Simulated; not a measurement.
CuAs at 2 levels of theory: results, times and hardware

The system is a periodic cell of composition CuAs. A run at the r²SCAN level (4 atoms, 14×14×10 k mesh) needed 3.1 min, on 1 thread of an Arm Neoverse V1.

Cell: 4 atoms, edges of 6.783, 6.783 and 3.651 Å, angles of 90.2°, 90.2° and 22.9°, 16.38 Å³ per atom. Single points with forces and stress, computed with an electronic-structure code. Settings: a 14×14×10 k mesh; no spin polarisation. Each one ran with 1 thread of an Arm Neoverse V1.

Method  Basis        Gap (eV)  Pressure (GPa)  Largest force (eV/Å)  Wall time  Notes
PBE     PAW, 420 eV  none      0.0             0.001                 4.2 min    also bands on a path, DOS, Bader charges, populations and fields on a grid
r²SCAN  PAW, 500 eV  none      −3.0            0.288                 3.1 min

No ratio is drawn from the two times, since the runs differ in settings.

The r²SCAN run was launched with:
    dft run input.yaml --threads 1 --pin off --max-ram 2560MiB --backend cpu --events-out ev --progress --plain --runs-dir out

Times are wall-clock times, each measured once on a shared host, where other jobs can slow it. The program was a development build of December 2026, and later builds may differ in speed. Results belong to these settings; their convergence is not shown here.
